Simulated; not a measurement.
Timings for BSi2H5Cl: HF and r²SCAN

BSi2H5Cl (SMILES B[SiH][SiH2]Cl) has 9 atoms, and is taken here as neutral and with spin multiplicity 2. A run at the r²SCAN-D4/def2-SVP level (93 basis functions) took 2.6 s, on 2 threads of an Intel Xeon Platinum 8259CL (Cascade Lake). Every run below took under ten seconds.

Neighbour distances include: Si–Cl 2.05 Å, Si–Si 2.31 Å, B–Si 1.89 Å, Si–H 1.47 to 1.48 Å. Single points, run with an electronic-structure code. Settings: unrestricted. Hardware for each run: 2 threads of an Intel Xeon Platinum 8259CL (Cascade Lake).

Method     Basis                    Energy (hartree)  Wall time  Notes
r²SCAN-D4  def2-SVP (93 functions)  −1066.56374       2.6 s      no search from other starts
HF         STO-3G (37 functions)    −1053.06822       0.32 s

No ratio is drawn from the two times, since the runs differ in settings.

The r²SCAN-D4/def2-SVP run was launched with:
    dft run input.yaml --threads 2 --pin off --max-ram 4350MiB --events-out events.jsonl --progress --plain --runs-dir runs

Times are wall-clock times, each measured once on a host shared with other jobs, which makes it rough. The times of the program are those of a development build of December 2026. Unless noted, its times include a search for a lower state from other starts. The results hold for the settings shown, and need not be converged.
